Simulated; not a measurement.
# Ga4Bi3As: results and run times by method

The system is a crystal of composition Ga4Bi3As. A run at the HSE06 level (8 atoms, 4×4×4 k mesh) took 2.2 min, on one NVIDIA H100 GPU and 2 threads of an AMD EPYC 7R13 (Zen 3). Every run below took under five minutes.

Cell: 8 atoms, space group I-42m, edges of 7.559 Å, angles of 131.7°, 131.7° and 70.6°, 29.45 Å³ per atom. Single points with forces, stress and bands on a path, computed with an electronic-structure code. Settings: no spin polarisation.

| Method | Basis | k mesh | Gap (eV) | Pressure (GPa) | Largest force (eV/Å) | Wall time | Hardware | Notes |
| --- | --- | --- | --- | --- | --- | --- | --- | --- |
| PBE | PAW, 420 eV | 6×6×6 | none | 2.0 | 0.016 | 42 s | 2 threads, AMD EPYC 7R13 (Zen 3) |  |
| r²SCAN | PAW, 500 eV | 6×6×6 | none | 0.0 | 0.000 | 44 s | 2 threads, AMD EPYC 7R13 (Zen 3) | also fields on a grid |
| HSE06 | PAW, 420 eV | 4×4×4 | none | 0.1 | 0.051 | 2.2 min | 1 × NVIDIA H100 + 2 threads, AMD EPYC 7R13 (Zen 3) |  |

No ratio to PBE is drawn for r²SCAN or HSE06, since the runs differ in hardware or settings.

Starting cell: 8 atoms, space group I-42m, edges of 7.676 Å, angles of 131.8°, 131.8° and 70.6°, 30.80 Å³ per atom. Relaxation of cell and atoms, run with an electronic-structure code. Settings: plane waves to 500 eV with PAW; a 6×6×6 k mesh; no spin polarisation. r²SCAN took 2.9 min on 2 threads of an AMD EPYC 7R13 (Zen 3). Result: relaxed volume 29.45 Å³/atom, no gap.

The r²SCAN (relaxation) run was launched with `dft run input.yaml --threads 2 --pin off --max-ram 29491MiB --backend cpu --events-out ev --progress --plain --runs-dir out`.

Each time is the wall time of a single run on a shared host, where other jobs can slow it. Other jobs may have used the GPU too. The times of the program are those of a development build of December 2026. Results belong to these settings; their convergence is not shown here.
